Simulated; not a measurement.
# The cost of calculations on Au2H

Au2H has 3 atoms, and is taken here as neutral and with spin multiplicity 2. A run at the PBE0-D4/def2-TZVP level (86 basis functions) finished in 1.8 s, on 4 threads of an Arm Neoverse V1. Every run below took under ten seconds.

Neighbour distances: Au–Au 2.62 Å, Au–H 1.71 Å. Single points, run with an electronic-structure code. Settings: def2-TZVP (86 functions); unrestricted; core potential. Each run used 4 threads of an Arm Neoverse V1.

| Method | Energy (hartree) | Wall time | Notes |
| --- | --- | --- | --- |
| PBE-D4 | −272.14557 | 1.2 s | no search from other starts; started from an earlier run |
| r²SCAN-D4 | −272.17533 | 2.6 s | no search from other starts; started from an earlier run |
| PBE0-D4 | −272.04387 | 1.8 s |  |

No ratio to PBE-D4 is drawn for r²SCAN-D4 or PBE0-D4, because of different settings or a start from an earlier run.

The PBE0-D4 run was launched with `dft run in.yaml --threads 4 --pin off --events-out ev --progress --plain --max-ram 3916MiB`.

Times are wall-clock times, each measured once on a shared host, where other jobs can slow it. The program was a development build of December 2026, and later builds may differ in speed. Unless noted, its times include a search for a lower state from other starts. The results hold for the settings shown, and need not be converged.
